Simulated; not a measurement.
# Na2PtO2 at 3 levels of theory: results, times and hardware

The system is a crystal of composition Na2PtO2. A run at the r²SCAN level (5 atoms, 10×10×10 k mesh) finished in 25 s, on 1 thread of an Arm Neoverse V2, building on an earlier run. Every run below took under five minutes.

Cell: 5 atoms, space group Immm, edges of 5.554 Å, angles of 146.8°, 130.6° and 60.8°, 14.11 Å³ per atom. Single points, run with an electronic-structure code. Settings: a 10×10×10 k mesh; no spin polarisation.

| Method | Basis | Gap (eV) | Pressure (GPa) | Largest force (eV/Å) | Wall time | Hardware | Notes |
| --- | --- | --- | --- | --- | --- | --- | --- |
| PBE | PAW, 420 eV | 1.46 | 0.0 | 0.001 | 12 s | 4 threads, Arm Neoverse N1 | also forces, stress and fields on a grid |
| PBEsol | PAW, 420 eV | 1.38 | −3.9 | 0.367 | 99 s | 1 thread, Arm Neoverse V2 | also forces, stress, bands on a path, DOS, Bader charges and populations |
| r²SCAN | PAW, 500 eV | 1.88 | – | – | 25 s | 1 thread, Arm Neoverse V2 | started from an earlier run; also analysis of states |

No ratio to PBE is drawn for r²SCAN, since the runs differ in hardware and settings.

The r²SCAN run was launched with `dft run input.yaml --threads 1 --pin off --max-ram 2560MiB --backend cpu --events-out ev --progress --plain --runs-dir out`.

Times are wall-clock times, each measured once on a host shared with other jobs, which makes it rough. The program was a development build of December 2026, and later builds may differ in speed. Gaps are read on the k mesh, which can miss the band edges. Results belong to these settings; their convergence is not shown here.
